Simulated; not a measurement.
# The cost of calculations on Zn32Se33

The system is a supercell of composition Zn32Se33 with a charge of −2 per cell. A run at the HSE06 level (65 atoms, 1×1×1 shifted k mesh) took 77 s, on one NVIDIA H100 GPU and 4 threads of an AMD EPYC 7R13 (Zen 3). Every run below took under five minutes.

Cell: 65 atoms, edges of 11.267 Å, angles of 90°, 22.00 Å³ per atom. Single point with forces, populations and analysis of states, run with an electronic-structure code. Settings: plane waves to 420 eV with PAW; a 1×1×1 shifted k mesh; no spin polarisation; symmetry off. HSE06 took 77 s on one NVIDIA H100 GPU and 4 threads of an AMD EPYC 7R13 (Zen 3). Result: gap 2.04 eV, largest force 0.094 eV/Å.

Starting cell: 65 atoms, edges of 11.267 Å, angles of 90°, 22.00 Å³ per atom. Its atoms' positions may differ from those above. Relaxation of the atoms, run with an electronic-structure code. Further output: populations. Settings: plane waves to 420 eV with PAW; a 1×1×1 shifted k mesh; no spin polarisation; symmetry off. PBEsol took 17 s on one NVIDIA GB200 GPU and 8 threads of an Arm Neoverse V2. Result: gap 1.29 eV.

The HSE06 run was launched with `dft run in.yaml --threads 4 --pin off --max-ram 61750MiB --runs-dir r --events-out ev --progress --plain --backend cuda --devices 0, --max-vram 37GiB`.

Times are wall-clock times, each measured once on a host shared with other jobs, which makes it rough. Other jobs may have used the GPU too. The program was a development build of December 2026, and later builds may differ in speed. Gaps lie between the cell's highest filled and lowest empty level on the k mesh. The results hold for the settings shown, and need not be converged.
